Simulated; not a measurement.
# The cost of calculations on Ca3MgO4

The system is a crystal of composition Ca3MgO4. A run at the r²SCAN level (8 atoms, 8×8×8 k mesh) took 16 s, on 2 threads of an AMD EPYC 7R43 (Zen 3). Every run below took under a minute.

Cell: 8 atoms, space group I4/mmm, edges of 5.702 Å, angles of 131.4°, 131.4° and 71.2°, 12.77 Å³ per atom. Single points with forces, stress and bands on a path, computed with an electronic-structure code. Settings: an 8×8×8 k mesh; no spin polarisation. Each one ran with 2 threads of an AMD EPYC 7R43 (Zen 3).
- PBE (plane waves to 420 eV with PAW): 7.5 s; gap 4.16 eV, pressure 2.9 GPa, largest force 0.039 eV/Å
- r²SCAN (plane waves to 500 eV with PAW): 16 s; gap 4.73 eV, pressure 0.0 GPa, largest force 0.000 eV/Å

No ratio is drawn from the two times, since the runs differ in settings.

The r²SCAN run was launched with `dft run input.yaml --threads 2 --pin off --max-ram 3686MiB --backend cpu --events-out ev --progress --plain --runs-dir out`.

Each time is the wall time of a single run on a shared host, where other jobs can slow it. The times of the program are those of a development build of December 2026. Gaps are read on the k mesh, which can miss the band edges. Results belong to these settings; their convergence is not shown here.
